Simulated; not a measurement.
# Timings for C2H6FGaO: PBE, CCSD(T) and more

C2H6FGaO (SMILES [CH3][GaH][O]CF) has 11 atoms, and is taken here as neutral and with spin multiplicity 1. A run at the CCSD(T)/def2-TZVPP level (256 basis functions) finished in 5.2 min, on 4 threads of an Arm Neoverse V1. Every run below took under ten minutes.

Neighbour distances include: Ga–O 1.82 Å, Ga–C 1.95 Å, C–F 1.40 Å, C–O 1.35 Å. Single points, computed with an electronic-structure code. Each one ran with 4 threads of an Arm Neoverse V1.

| Method | Basis | Energy (hartree) | Correlation energy (hartree) | HOMO–LUMO gap (eV) | Dipole (D) | Wall time | Notes |
| --- | --- | --- | --- | --- | --- | --- | --- |
| PBE-D4 | def2-TZVPP (256 functions) | −2179.30301 | – | 4.58 | 1.76 | 2.9 s | also forces |
| r²SCAN-D4 | def2-TZVPP (256 functions) | −2179.73940 | – | 5.16 | 1.82 | 6.5 s | also forces |
| B3LYP-D4 | def2-TZVPP (256 functions) | −2179.94412 | – | 6.35 | 1.86 | 6.0 s | also forces |
| PBE0-D4 | def2-TZVPP (256 functions) | −2179.35283 | – | 6.86 | – | 3.9 s |  |
| ωB97X-V | def2-TZVPP (256 functions) | −2179.61752 | – | 11.21 | – | 9.5 s |  |
| B2PLYP | def2-TZVPP (256 functions) | −2179.33413 | – | – | – | 6.5 s | 13 frozen orbitals |
| MP2 | def2-QZVPP (497 functions) | −2178.34006 | −1.37735 | – | – | 29 s | 13 frozen orbitals |
| CCSD(T) | def2-TZVPP (256 functions) | −2178.03782 | −1.12719 | – | – | 5.2 min | 13 frozen orbitals |

At the same numerical settings on the same kind of machine, r²SCAN-D4/def2-TZVPP took about 2.2 times as long as PBE-D4/def2-TZVPP, and B3LYP-D4/def2-TZVPP about 2.1 times. No ratio to PBE-D4/def2-TZVPP is drawn for the other higher levels, since the runs differ in settings.

The CCSD(T)/def2-TZVPP run was launched with `dft run in.yaml --threads 4 --pin off --events-out ev --progress --plain --max-ram 10444MiB`.

Each time is the wall time of a single run on a host shared with other jobs, which makes it rough. The program was a development build of December 2026, and later builds may differ in speed. Unless noted, its times include a search for a lower state from other starts. The results hold for the settings shown, and need not be converged.
